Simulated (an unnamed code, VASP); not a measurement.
# The cost of calculations on Cs2MoAgF6

The system is a crystal of composition Cs2MoAgF6. A run at the r²SCAN level (10 atoms, 4×4×4 k mesh) needed 20 s in the unnamed code, on 1 thread of an Intel Xeon Platinum 8375C (Ice Lake).

Starting cell: 10 atoms, space group Fm-3m, edges of 6.490 Å, angles of 60°, 19.33 Å³ per atom. Relaxation of cell and atoms, computed with VASP 6.6.1. Further output: populations. Settings: plane waves to 600 eV with PAW (Ag, Cs_sv, F, Mo_sv); a 4×4×4 k mesh; spin-polarised; PBE+U (U = 4.38 eV on Mo). Result: relaxed volume 19.44 Å³/atom, gap 2.86 eV, net moment 3.00 μB.

Another cell: 10 atoms, space group Fm-3m, edges of 6.482 Å, angles of 60°, 19.26 Å³ per atom. Single point with forces, stress and fields on a grid, run with the unnamed code. Settings: plane waves to 500 eV with PAW; a 4×4×4 k mesh; no spin polarisation. r²SCAN took 20 s on 1 thread of an Intel Xeon Platinum 8375C (Ice Lake). Result: no gap, pressure 0.9 GPa, largest force 0.969 eV/Å.

The forces show that the atoms are well away from equilibrium.

The r²SCAN run was launched with `dft run input.yaml --threads 1 --pin off --max-ram 2560MiB --backend cpu --events-out ev --progress --plain --runs-dir out`.

Each time is the wall time of a single run on a host shared with other jobs, which makes it rough. The times of the unnamed code are those of a development build of December 2026. Gaps are read on the k mesh, which can miss the band edges. The results hold for the settings shown, and need not be converged.
